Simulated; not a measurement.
How long does CCSDT(Q) take for BGeN?

BGeN has 3 atoms, and is taken here as neutral and with spin multiplicity 1. A run at the CCSDT(Q)/cc-pVDZ level (55 basis functions) took 77 s, on 1 thread of an Arm Neoverse N1.

Neighbour distances: Ge–N 1.80 Å, B–N 1.27 Å. Single points, run with an electronic-structure code. Settings: unrestricted.

Method    Basis                    Energy (hartree)  Correlation energy (hartree)  Wall time  Hardware                                            Notes
PBE       cc-pVDZ (55 functions)   −2156.07670       –                             24 s       1 thread, Arm Neoverse N1
r²SCAN    cc-pVDZ (55 functions)   −2156.42754       –                             66 s       1 thread, Arm Neoverse N1
HF        cc-pVDZ (55 functions)   −2154.40126       –                             6.5 s      1 thread, Arm Neoverse N1
B3LYP     cc-pVDZ (55 functions)   −2156.54034       –                             27 s       1 thread, Arm Neoverse N1
PBE0      cc-pVDZ (55 functions)   −2156.12149       –                             23 s       1 thread, Arm Neoverse N1
ωB97M-V   cc-pVDZ (55 functions)   −2156.35642       –                             17 s       1 thread, Arm Neoverse N1
B2PLYP    cc-pVDZ (55 functions)   −2156.00020       –                             23 s       1 thread, Arm Neoverse N1                           16 frozen orbitals
MP2       def2-SVP (60 functions)  −2154.51577       −0.42623                      7.0 s      1 thread, Arm Neoverse N1                           11 frozen orbitals; no search from other starts; also forces
RPA@PBE   cc-pVDZ (55 functions)   −2154.84265       −0.50019                      30 s       1 thread, Arm Neoverse N1                           16 frozen orbitals
CCSD(T)   cc-pVDZ (55 functions)   −2154.72277       −0.33385                      25 s       1 thread, Arm Neoverse N1                           16 frozen orbitals
CCSD(T)   cc-pVTZ (103 functions)  −2154.88068       −0.39463                      14 s       1 × NVIDIA H100 + 2 threads, AMD EPYC 7R13 (Zen 3)  16 frozen orbitals; also forces
CCSDT(Q)  cc-pVDZ (55 functions)   −2154.72571       −0.33678                      77 s       1 thread, Arm Neoverse N1                           16 frozen orbitals

No ratio to PBE/cc-pVDZ is drawn for the higher levels, because of different hardware or settings or searches for a lower state. Some correlated runs don't start from the lowest Hartree–Fock determinant. ⟨S²⟩ of the unrestricted determinant reaches 1.05, against 0.00 for a pure spin state. CCSDT(Q)/cc-pVDZ lies 2.94 millihartree below CCSD(T)/cc-pVDZ.

Another geometry was used too. Neighbour distances: Ge–N 1.70 Å, B–N 1.36 Å. The geometry need not be a minimum. Single points, run with an electronic-structure code. Each run used 1 thread of an Intel Xeon at 2.5 GHz.

Method   Basis                   Energy (hartree)  HOMO–LUMO gap (eV)  Wall time  Notes
PBE      cc-pVDZ (55 functions)  −2156.09086       0.75                4.7 s
full CI  STO-3G (28 functions)   −2129.93276       –                   15 s       16 frozen orbitals; also forces

No cost ratio is given, since the runs differ in settings.

The CCSDT(Q)/cc-pVDZ run was launched with:
    dft run in.yaml --threads 1 --pin off --events-out ev --progress --plain --max-ram 2393MiB

Each time is the wall time of a single run on a shared host, where other jobs can slow it. Other jobs may have used the GPU too. The program was a development build of December 2026, and later builds may differ in speed. Unless noted, its times include a search for a lower state from other starts. The results hold for the settings shown, and need not be converged.
